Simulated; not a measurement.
# The cost of calculations on Cu2O3

The system is a crystal of composition Cu2O3. A run at the r²SCAN level (5 atoms, 10×10×8 k mesh) finished in 1.8 min, on 1 thread of an Intel Xeon 6975P-C (Granite Rapids).

Cell: 5 atoms, space group Cmmm, edges of 6.063, 6.063 and 4.329 Å, angles of 90°, 90° and 144.9°, 18.31 Å³ per atom. Single points with forces, stress and populations, run with an electronic-structure code. Settings: a 10×10×8 k mesh; spin-polarised. Hardware for each run: 1 thread of an Intel Xeon 6975P-C (Granite Rapids).
- PBE (plane waves to 420 eV with PAW; also bands on a path, DOS and Bader charges): 2.3 min; no gap, pressure 0.0 GPa, largest force 0.001 eV/Å, net moment 1.04 μB
- r²SCAN (plane waves to 500 eV with PAW): 1.8 min; no gap, pressure −3.6 GPa, largest force 0.297 eV/Å, net moment 0.98 μB

No cost ratio is given, since the runs differ in settings.

The r²SCAN run was launched with `dft run input.yaml --threads 1 --pin off --max-ram 2560MiB --backend cpu --events-out ev --progress --plain --runs-dir out`.

Times are wall-clock times, each measured once on a shared host, where other jobs can slow it. The program was a development build of December 2026, and later builds may differ in speed. With spin, its times can include a search for a lower state. Some runs may not have reached the lowest state. The results hold for the settings shown, and need not be converged.
